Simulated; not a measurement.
# How long does PBE0 take for Ga3Sb3H12?

Ga3Sb3H12 has 18 atoms, and is taken here with a charge of +1 and with spin multiplicity 2. A run at the PBE0-D4/def2-TZVP level (366 basis functions) finished in 10 s, on one NVIDIA H100 GPU and 2 threads of an AMD EPYC 7R13 (Zen 3). Every run below took under a minute.

Neighbour distances: Ga–Sb 2.71 Å, Sb–H 1.72 Å, Ga–H 1.58 Å. Single points, computed with an electronic-structure code. Settings: def2-TZVP (366 functions); unrestricted; no search from other starts; core potential. Hardware for each run: one NVIDIA H100 GPU and 2 threads of an AMD EPYC 7R13 (Zen 3).
- PBE-D4 (started from an earlier run): 6.0 s; energy −6501.35578 hartree
- LC-ωPBE (started from an earlier run): 12 s; energy −6501.58409 hartree
- PBE0-D4: 10 s; energy −6501.51264 hartree

No ratio to PBE-D4 is drawn for LC-ωPBE or PBE0-D4, because of different settings or a start from an earlier run.

The PBE0-D4 run was launched with `dft run in.yaml --threads 2 --pin off --events-out ev --progress --plain --max-ram 31744MiB --backend cuda --devices 0, --max-vram 18GiB`.

Times are wall-clock times, each measured once on a host shared with other jobs, which makes it rough. Other jobs may have used the GPU too. The program was a development build of December 2026, and later builds may differ in speed. Results belong to these settings; their convergence is not shown here.
